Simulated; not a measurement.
# Timings for C12H10I: PBE, RPA@PBE and more

C12H10I (SMILES c1ccc([I+]c2ccccc2)cc1) has 23 atoms, and is taken here with a charge of +1 and with spin multiplicity 1. A run at the RPA@PBE/def2-SVP level (244 basis functions) needed 9.0 s, on 4 threads of an Intel Xeon 6975P-C (Granite Rapids), building on an earlier run. Every run below took under ten seconds.

Neighbour distances: C–I 2.15 Å, C–C 1.40 to 1.41 Å, C–H 1.10 Å. Single points, computed with an electronic-structure code. Settings: no search from other starts; core potential; started from an earlier run. Hardware for each run: 4 threads of an Intel Xeon 6975P-C (Granite Rapids).
- PBE-D4 (def2-SVP, 244 functions): 2.6 s; energy −759.78506 hartree, HOMO–LUMO gap 3.52 eV
- r²SCAN-D4 (def2-TZVP, 482 functions): 9.5 s; energy −760.71992 hartree, HOMO–LUMO gap 3.84 eV
- PBE0-D4 (def2-SVP, 244 functions): 4.7 s; energy −759.84590 hartree, HOMO–LUMO gap 5.34 eV
- MP2 (def2-SVP, 244 functions; 16 frozen orbitals): 7.0 s; energy −757.93346 hartree, correlation energy −1.68171 hartree
- RPA@PBE (def2-SVP, 244 functions; 16 frozen orbitals): 9.0 s; energy −758.77975 hartree, correlation energy −2.62207 hartree

No ratio to PBE-D4/def2-SVP is drawn for the higher levels, because of different settings or a start from an earlier run.

The RPA@PBE/def2-SVP run was launched with `dft run in.yaml --threads 4 --pin off --events-out ev --progress --plain --max-ram 6963MiB`.

Times are wall-clock times, each measured once on a shared host, where other jobs can slow it. The times of the program are those of a development build of December 2026. Results belong to these settings; their convergence is not shown here.
